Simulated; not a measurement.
# What PBE and PBE0 cost for CH26Sn15

CH26Sn15 has 42 atoms, and is taken here as neutral and with spin multiplicity 3, which need not be its ground state. A run at the PBE0-D4/def2-SVP level (534 basis functions) needed 15 s, on one NVIDIA H100 GPU and 2 threads of an AMD EPYC 7R13 (Zen 3).

Neighbour distances: Sn–Sn 2.81 to 2.83 Å, Sn–C 2.19 Å, Sn–H 1.73 to 1.74 Å, C–H 1.11 Å. Single points, run with an electronic-structure code. Settings: def2-SVP (534 functions); unrestricted; no search from other starts; density fitting; core potential. Each run used one NVIDIA H100 GPU and 2 threads of an AMD EPYC 7R13 (Zen 3).
- PBE-D4 (started from an earlier run): 9.5 s; energy −3268.20138 hartree
- PBE0-D4: 15 s; energy −3268.37895 hartree

No ratio is drawn from the two times, since the runs differ in settings.

The PBE0-D4 run was launched with `dft run in.yaml --threads 2 --pin off --events-out ev --progress --plain --max-ram 20480MiB --backend cuda --devices 0, --max-vram 18GiB`.

Each time is the wall time of a single run on a host shared with other jobs, which makes it rough. Other jobs may have used the GPU too. The program was a development build of December 2026, and later builds may differ in speed. The results hold for the settings shown, and need not be converged.
